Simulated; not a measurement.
# C5H6BNO: results and run times by method

C5H6BNO (SMILES Bc1ncoc1C=C) has 14 atoms, and is taken here as neutral and with spin multiplicity 1. A run at the CCSD(T)/def2-SVP level (142 basis functions) finished in 37 s, on 2 threads of an Intel Xeon Platinum 8375C (Ice Lake). Every run below took under a minute.

Neighbour distances include: C–O 1.36 to 1.37 Å, C–N 1.28 to 1.41 Å, C–C 1.34 to 1.44 Å, B–C 1.53 Å. Single points, run with an electronic-structure code. Hardware for each run: 2 threads of an Intel Xeon Platinum 8375C (Ice Lake).

| Method | Basis | Energy (hartree) | Correlation energy (hartree) | Wall time | Notes |
| --- | --- | --- | --- | --- | --- |
| MP2 | def2-TZVPP (332 functions) | −348.22110 | −1.30879 | 20 s | 8 frozen orbitals |
| CCSD(T) | def2-SVP (142 functions) | −347.68189 | −1.16313 | 37 s | 8 frozen orbitals |

No ratio is drawn from the two times, since the runs differ in settings.

Another geometry was used too. Neighbour distances include: C–O 1.34 to 1.36 Å, C–N 1.28 to 1.38 Å, C–C 1.33 to 1.44 Å, B–C 1.53 Å. Single point, computed with an electronic-structure code. Settings: def2-SVP (142 functions); no search from other starts. r²SCAN-D4 took 2.3 s on 2 threads of an Intel Xeon Platinum 8375C (Ice Lake). Result: energy −348.45355 hartree, HOMO–LUMO gap 3.29 eV.

The CCSD(T)/def2-SVP run was launched with `dft run input.yaml --threads 2 --pin off --max-ram 5220MiB --events-out events.jsonl --progress --plain --runs-dir runs`.

Times are wall-clock times, each measured once on a host shared with other jobs, which makes it rough. The times of the program are those of a development build of December 2026. Unless noted, its times include a search for a lower state from other starts. Results belong to these settings; their convergence is not shown here.
